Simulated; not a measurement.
# C2H8FNSi: results and run times by method

C2H8FNSi (SMILES C[Si](C)(N)F) has 13 atoms, and is taken here as neutral and with spin multiplicity 3, which need not be its ground state. A run at the revPBE0-D3(BJ)-ATM/def2-TZVP level (209 basis functions) finished in 21 s, on 4 threads of an Intel Xeon at 2.8 GHz.

Neighbour distances include: Si–F 1.61 Å, Si–N 1.71 Å, Si–C 1.86 Å, N–H 1.01 Å. Single point, run with an electronic-structure code. Settings: def2-TZVP (209 functions); unrestricted. revPBE0-D3(BJ)-ATM took 21 s on 4 threads of an Intel Xeon at 2.8 GHz. Result: energy −524.97309 hartree.

Another geometry was used too. Neighbour distances include: Si–F 1.62 Å, Si–N 1.72 Å, Si–C 1.89 to 1.90 Å, N–H 1.01 Å. Single point, computed with an electronic-structure code. Settings: def2-SVP (114 functions); unrestricted; no search from other starts. r²SCAN-D4 took 3.6 s on 2 threads of an Intel Xeon Platinum 8259CL (Cascade Lake). Result: energy −524.57231 hartree.

The revPBE0-D3(BJ)-ATM/def2-TZVP run was launched with `dft run in.yaml --threads 4 --pin off --events-out ev --progress --plain --max-ram 10444MiB`.

Times are wall-clock times, each measured once on a host shared with other jobs, which makes it rough. The program was a development build of December 2026, and later builds may differ in speed. Unless noted, its times include a search for a lower state from other starts. The results hold for the settings shown, and need not be converged.
